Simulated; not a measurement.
# C8H11ClS at 2 levels of theory: results, times and hardware

C8H11ClS (SMILES C[S+](C)c1ccccc1.[Cl-]) has 21 atoms, and is taken here as neutral and with spin multiplicity 3, which need not be its ground state. A run at the PBE0-D4/def2-TZVP level (388 basis functions) finished in 3.8 min, on 4 threads of an Arm Neoverse V1.

Neighbour distances: C–S 1.81 to 1.87 Å, C–C 1.40 Å, C–H 1.09 to 1.10 Å. No bond of normal length joins C8H11S and Cl, which come within 2.44 Å. Single points, run with an electronic-structure code. Settings: def2-TZVP (388 functions); unrestricted; no search from other starts. Hardware for each run: 4 threads of an Arm Neoverse V1.

| Method | Energy (hartree) | Wall time | Notes |
| --- | --- | --- | --- |
| PBE-D4 | −1169.07964 | 21 s | started from an earlier run |
| PBE0-D4 | −1169.16758 | 3.8 min |  |

No ratio is drawn from the two times, since the runs differ in settings.

The PBE0-D4 run was launched with `dft run in.yaml --threads 4 --pin off --events-out ev --progress --plain --max-ram 6963MiB`.

Each time is the wall time of a single run on a shared host, where other jobs can slow it. The times of the program are those of a development build of December 2026. The results hold for the settings shown, and need not be converged.
